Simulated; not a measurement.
# The cost of calculations on CHMgO

CHMgO has 4 atoms, and is taken here as neutral and with spin multiplicity 2. A run at the CCSD(T)/def2-TZVPP level (108 basis functions) needed 54 s, on 1 thread of an Arm Neoverse V1.

Neighbour distances at the start: Mg–O 2.56 Å, Mg–C 2.19 Å, C–O 1.16 Å, Mg–H 1.70 Å. Geometry optimisations, run with an electronic-structure code. Settings: unrestricted.
- LDA (def2-SVP, 51 functions): 20 s on 1 thread of an Intel Xeon at 2.6 GHz (Ice Lake); energy −311.93637 hartree, dipole 1.08 D
- PBE0-D4 (def2-TZVP, 100 functions): 54 s on 2 threads of an Arm Neoverse V2; energy −313.75615 hartree, dipole 1.16 D

No ratio is drawn from the two times, since the runs differ in hardware and settings.

Another geometry was used too. Neighbour distances: Mg–O 2.16 Å, Mg–C 2.21 Å, C–O 1.20 Å, Mg–H 1.69 Å. Single point, computed with an electronic-structure code. Settings: def2-TZVPP (108 functions); unrestricted. CCSD(T) (3 frozen orbitals) took 54 s on 1 thread of an Arm Neoverse V1. Result: energy −313.50464 hartree, correlation energy −0.59575 hartree.

Another geometry was used too. Neighbour distances: Mg–O 2.10 Å, Mg–C 2.58 Å, C–O 1.16 Å, Mg–H 1.69 Å. Single point, computed with an electronic-structure code. Settings: def2-SVP (51 functions); unrestricted; no search from other starts. r²SCAN-D4 took 2.5 s on 1 thread of an Arm Neoverse V1. Result: energy −313.67313 hartree.

The CCSD(T)/def2-TZVPP run was launched with `dft run input.yaml --threads 1 --pin off --max-ram 2610MiB --events-out events.jsonl --progress --plain --runs-dir runs`.

Times are wall-clock times, each measured once on a host shared with other jobs, which makes it rough. The program was a development build of December 2026, and later builds may differ in speed. Unless noted, its times include a search for a lower state from other starts. The results hold for the settings shown, and need not be converged.
